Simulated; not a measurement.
# C2H3OSi: results and run times by method

C2H3OSi has 7 atoms, and is taken here with a charge of +1 and with spin multiplicity 1. A run at the CCSD(T)/def2-TZVPP level (177 basis functions) needed 43 s, on 2 threads of an Arm Neoverse V1.

Neighbour distances include: Si–C 1.72 Å, C–O 1.27 to 1.62 Å, C–C 1.33 Å, Si–H 1.47 Å. Single points, computed with an electronic-structure code. Settings: def2-TZVPP (177 functions). Hardware for each run: 2 threads of an Arm Neoverse V1.
- PBE-D4: 1.9 s; energy −442.04667 hartree
- r²SCAN-D4: 6.0 s; energy −442.25310 hartree
- B3LYP-D4: 3.4 s; energy −442.38896 hartree
- PBE0-D4: 4.3 s; energy −442.06322 hartree, HOMO–LUMO gap 4.27 eV
- ωB97M-V: 10 s; energy −442.28439 hartree
- CCSD(T) (8 frozen orbitals): 43 s; energy −441.60957 hartree, correlation energy −0.69242 hartree

At the same numerical settings on the same kind of machine, ωB97M-V took about 5.4 times as long as PBE-D4, and CCSD(T) about 23 times. No ratio to PBE-D4 is drawn for r²SCAN-D4, because of possibly different loads on the hosts.

The CCSD(T) run was launched with `dft run in.yaml --threads 2 --pin off --events-out ev --progress --plain --max-ram 4352MiB`.

Times are wall-clock times, each measured once on a shared host, where other jobs can slow it. The program was a development build of December 2026, and later builds may differ in speed. Unless noted, its times include a search for a lower state from other starts. The results hold for the settings shown, and need not be converged.
